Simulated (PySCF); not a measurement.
# AlCl2: results and run times by method

AlCl2 has 3 atoms, and is taken here with a charge of −1 and with spin multiplicity 1. A run at the CCSD(T)/def2-TZVPPD level (150 basis functions) finished in 2.3 min in PySCF, on 1 thread of an Intel Xeon Platinum 8375C (Ice Lake).

Neighbour distances: Al–Cl 2.28 Å. Single points, computed with PySCF 2.14.0. Settings: def2-TZVPPD (150 functions); density fitting. Each one ran with 1 thread of an Intel Xeon Platinum 8375C (Ice Lake).

| Method | Energy (hartree) | Correlation energy (hartree) | HOMO–LUMO gap (eV) | Wall time | Notes |
| --- | --- | --- | --- | --- | --- |
| PBE-D4 | −1162.54246 | – | 2.65 | 11 s |  |
| SVWN5 | −1159.04703 | – | 2.62 | 7.2 s |  |
| r²SCAN-D4 | −1162.96016 | – | 2.86 | 16 s |  |
| B3LYP-D4 | −1163.11010 | – | 3.85 | 6.9 s |  |
| PBE0-D4 | −1162.63548 | – | 4.12 | 6.3 s |  |
| ωB97M-V | −1162.99521 | – | 6.87 | 33 s |  |
| PBE-QIDH | −1162.37654 | – | – | 11 s | 15 frozen orbitals |
| CCSD(T) | −1161.63944 | −0.51972 | – | 2.3 min | 15 frozen orbitals |

With matching settings and hardware, ωB97M-V took about 3.2 times as long as PBE-D4, PBE-QIDH about as long and CCSD(T) about 13 times.

The CCSD(T) run was launched with `python input.py`.

Times are wall-clock times, each measured once on a shared host, where other jobs can slow it. Results belong to these settings; their convergence is not shown here.
